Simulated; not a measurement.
# How long does CCSD(T) take for CH3BSeZn?

CH3BSeZn (SMILES [ZnH][CH2]B=[Se]) has 7 atoms, and is taken here as neutral and with spin multiplicity 1. A run at the CCSD(T)/def2-SVP level (106 basis functions) finished in 28 s, on 2 threads of an Intel Xeon at 2.5 GHz (Skylake/Cascade Lake).

Neighbour distances include: B–Se 1.75 Å, Zn–C 1.97 Å, B–C 1.50 Å, Zn–H 1.54 Å. Single points, computed with an electronic-structure code. Hardware for each run: 2 threads of an Intel Xeon at 2.5 GHz (Skylake/Cascade Lake).

| Method | Basis | Energy (hartree) | Correlation energy (hartree) | HOMO–LUMO gap (eV) | Dipole (D) | Wall time | Notes |
| --- | --- | --- | --- | --- | --- | --- | --- |
| PBE0 | def2-TZVPD (209 functions) | −4245.13105 | – | 5.85 | 3.38 | 18 s | also forces |
| MP2 | def2-TZVPP (216 functions) | −4243.35510 | −1.37272 | – | – | 15 s | 16 frozen orbitals |
| CCSD(T) | def2-SVP (106 functions) | −4242.22060 | −0.84784 | – | – | 28 s | 16 frozen orbitals |

No ratio to PBE0/def2-TZVPD is drawn for MP2/def2-TZVPP or CCSD(T)/def2-SVP, since the runs differ in settings.

Another geometry was used too. Neighbour distances include: B–Se 1.72 Å, Zn–C 2.04 Å, B–C 1.51 Å, Zn–H 1.52 Å. Single point, computed with an electronic-structure code. Settings: def2-SVP (106 functions); no search from other starts. r²SCAN-D4 took 3.9 s on 2 threads of an Intel Xeon at 2.5 GHz (Skylake/Cascade Lake). Result: energy −4245.06838 hartree, HOMO–LUMO gap 4.82 eV.

The CCSD(T)/def2-SVP run was launched with `dft run input.yaml --threads 2 --pin off --max-ram 4350MiB --events-out events.jsonl --progress --plain --runs-dir runs`.

Times are wall-clock times, each measured once on a host shared with other jobs, which makes it rough. The times of the program are those of a development build of December 2026. Unless noted, its times include a search for a lower state from other starts. The results hold for the settings shown, and need not be converged.
